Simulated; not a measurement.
# CH6ClO at 11 levels of theory: results, times and hardware

CH6ClO (SMILES CCl.[OH3+]) has 9 atoms, and is taken here with a charge of +1 and with spin multiplicity 1. A run at the CCSD(T)/def2-TZVPPD level (230 basis functions) took 47 s, on 4 threads of an Arm Neoverse V1. Every run below took under a minute.

Neighbour distances: C–Cl 1.80 Å, O–H 0.97 to 1.08 Å, C–H 1.09 Å. No bond of normal length joins H3O and CH3Cl, which come within 1.74 Å. Single points, computed with an electronic-structure code. Each run used 4 threads of an Arm Neoverse V1.

| Method | Basis | Energy (hartree) | Correlation energy (hartree) | Wall time | Notes |
| --- | --- | --- | --- | --- | --- |
| PBE-D4 | def2-TZVPPD (230 functions) | −576.59159 | – | 1.4 s |  |
| revPBE-D4 | def2-TZVPPD (230 functions) | −576.81032 | – | 1.4 s |  |
| B97M-V | def2-TZVPPD (230 functions) | −576.76789 | – | 6.0 s |  |
| r²SCAN-D4 | def2-TZVPPD (230 functions) | −576.82115 | – | 2.6 s |  |
| HF | STO-3G (25 functions) | −569.08662 | – | 0.10 s |  |
| B3LYP-D4 | def2-TZVPPD (230 functions) | −576.94324 | – | 1.8 s |  |
| HSE06-D4 | def2-TZVPPD (230 functions) | −576.62214 | – | 1.8 s |  |
| ωB97M-V | def2-TZVPPD (230 functions) | −576.82972 | – | 5.5 s |  |
| B2PLYP | def2-TZVPPD (230 functions) | −576.69408 | – | 3.4 s | 7 frozen orbitals |
| MP2 | def2-QZVPPD (406 functions) | −576.21800 | −0.69073 | 11 s | 7 frozen orbitals |
| CCSD(T) | def2-TZVPPD (230 functions) | −576.21306 | −0.70345 | 47 s | 7 frozen orbitals |

At the same numerical settings on the same kind of machine, ωB97M-V/def2-TZVPPD took about 4.1 times as long as PBE-D4/def2-TZVPPD, B2PLYP/def2-TZVPPD about 2.5 times and CCSD(T)/def2-TZVPPD about 34 times. No ratio to PBE-D4/def2-TZVPPD is drawn for MP2/def2-QZVPPD, since the runs differ in settings.

The CCSD(T)/def2-TZVPPD run was launched with `dft run in.yaml --threads 4 --pin off --events-out ev --progress --plain --max-ram 9574MiB`.

Each time is the wall time of a single run on a host shared with other jobs, which makes it rough. The times of the program are those of a development build of December 2026. Unless noted, its times include a search for a lower state from other starts. Results belong to these settings; their convergence is not shown here.
